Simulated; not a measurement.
# Timings for C3H8MgO: HF and r²SCAN

C3H8MgO has 13 atoms, and is taken here as neutral and with spin multiplicity 1. A run at the r²SCAN-D4/def2-SVP level (114 basis functions) took 6.3 s, on 2 threads of an Intel Xeon at 2.5 GHz (Skylake/Cascade Lake).

Neighbour distances include: Mg–O 1.70 Å, Mg–C 2.47 Å, C–C 1.49 to 1.51 Å, Mg–H 1.54 Å. Single points, run with an electronic-structure code. Each run used 2 threads of an Intel Xeon at 2.5 GHz (Skylake/Cascade Lake).

| Method | Basis | Energy (hartree) | Wall time | Notes |
| --- | --- | --- | --- | --- |
| r²SCAN-D4 | def2-SVP (114 functions) | −394.05413 | 6.3 s | no search from other starts |
| HF | STO-3G (37 functions) | −387.73764 | 1.7 s |  |

No ratio is drawn from the two times, since the runs differ in settings.

The r²SCAN-D4/def2-SVP run was launched with `dft run input.yaml --threads 2 --pin off --max-ram 4350MiB --events-out events.jsonl --progress --plain --runs-dir runs`.

Times are wall-clock times, each measured once on a shared host, where other jobs can slow it. The times of the program are those of a development build of December 2026. Unless noted, its times include a search for a lower state from other starts. Results belong to these settings; their convergence is not shown here.
